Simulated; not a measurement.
# B5 at 9 levels of theory: results, times and hardware

B5 has 5 atoms, and is taken here with a charge of +1 and with spin multiplicity 5, which need not be its ground state. A run at the CCSD(T)/def2-TZVPP level (155 basis functions) finished in 12 s, on 4 threads of an AMD EPYC 9R45 (Zen 5), building on an earlier run. Every run below took under a minute.

Neighbour distances: B–B 1.62 to 1.68 Å. Single points, run with an electronic-structure code. Settings: unrestricted; no search from other starts. Each one ran with 4 threads of an AMD EPYC 9R45 (Zen 5).

| Method | Basis | Energy (hartree) | Correlation energy (hartree) | Wall time | Notes |
| --- | --- | --- | --- | --- | --- |
| PBE-D4 | def2-TZVP (155 functions) | −123.36350 | – | 0.80 s | started from an earlier run |
| r²SCAN-D4 | def2-TZVP (155 functions) | −123.48194 | – | 1.4 s | started from an earlier run |
| HF | STO-3G (25 functions) | −121.20503 | – | 0.10 s |  |
| HSE06-D4 | def2-TZVP (155 functions) | −123.37179 | – | 1.0 s | started from an earlier run |
| PBE0-D4 | def2-TZVP (155 functions) | −123.38006 | – | 0.85 s | started from an earlier run |
| ωB97X-V | def2-TZVP (155 functions) | −123.49982 | – | 3.2 s | started from an earlier run |
| MP2 | def2-TZVP (155 functions) | −123.11206 | −0.31736 | 0.70 s | 5 frozen orbitals; started from an earlier run |
| RPA@PBE | def2-TZVP (155 functions) | −123.41611 | −0.67416 | 1.1 s | 5 frozen orbitals; started from an earlier run |
| CCSD(T) | def2-TZVPP (155 functions) | −123.18907 | −0.39438 | 12 s | 5 frozen orbitals; started from an earlier run |

No ratio to PBE-D4/def2-TZVP is drawn for the higher levels, because of different settings or a start from an earlier run. The T1 diagnostic reaches 0.047, so coupled cluster is less dependable here than usual.

The CCSD(T)/def2-TZVPP run was launched with `dft run in.yaml --threads 4 --pin off --events-out ev --progress --plain --max-ram 3916MiB`.

Times are wall-clock times, each measured once on a shared host, where other jobs can slow it. The times of the program are those of a development build of December 2026. The results hold for the settings shown, and need not be converged.
